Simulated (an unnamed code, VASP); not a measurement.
# What PBE0 cost for LiFe

The system is a crystal of composition LiFe. A run at the PBE0 level (2 atoms, 4×4×4 k mesh) took 96 s in VASP, with 1 MPI rank on an Intel Xeon Platinum 8488C (Sapphire Rapids).

Starting cell: 2 atoms, space group Pm-3m, edges of 3.422 Å, angles of 90°, 20.03 Å³ per atom. Relaxation of cell and atoms, computed with the unnamed code. Further output: populations. Settings: plane waves to 500 eV with PAW; a 6×6×6 k mesh; spin-polarised; r²SCAN. Result: relaxed volume 12.78 Å³/atom, no gap, net moment 2.80 μB.

Another cell: 2 atoms, space group Pm-3m, edges of 2.842 Å, angles of 90°, 11.48 Å³ per atom. Single point with fields on a grid, run with VASP 6.6.1. Settings: plane waves to 650 eV with PAW (Fe, Li_sv); a 4×4×4 k mesh; no spin polarisation. PBE0 took 96 s with 1 MPI rank on an Intel Xeon Platinum 8488C (Sapphire Rapids). Result: no gap, pressure −10.8 GPa.

The time of PBE0 includes a first step with PBE, which took 2.7 s.

Each step of the PBE0 run was launched with `mpirun -np 1 vasp_std > vasp.out`.

Times are wall-clock times, each measured once on a shared host, where other jobs can slow it. The unnamed code was a development build of December 2026. The 4×4×4 mesh is coarse, and a denser one would cost more. Some runs may not have reached the lowest state. The results hold for the settings shown, and need not be converged.
